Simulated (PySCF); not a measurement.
# Al5P5: results and run times by method

Al5P5 has 10 atoms, and is taken here as neutral and with spin multiplicity 1. An NMR calculation at the PBE0/pcSseg-1 level (240 basis functions) needed 1.8 min in PySCF, on 1 thread of an Intel Xeon at 2.7 GHz. Every run below took under five minutes.

Neighbour distances: Al–P 2.22 to 2.56 Å, Al–Al 2.79 Å. NMR calculations with field gradients and a triplet excitation, run with PySCF 2.14.0 (with in-house routines). Settings: pcSseg-1 (240 functions); density fitting. Hardware for each run: 1 thread of an Intel Xeon at 2.7 GHz.

| Method | HOMO–LUMO gap (eV) | Wall time |
| --- | --- | --- |
| OPBE | 0.60 | 2.2 min |
| PBE0 | 1.83 | 1.8 min |

No cost ratio is given, since the runs differ in settings.

Each time is the wall time of a single run on a host shared with other jobs, which makes it rough. Results belong to these settings; their convergence is not shown here.
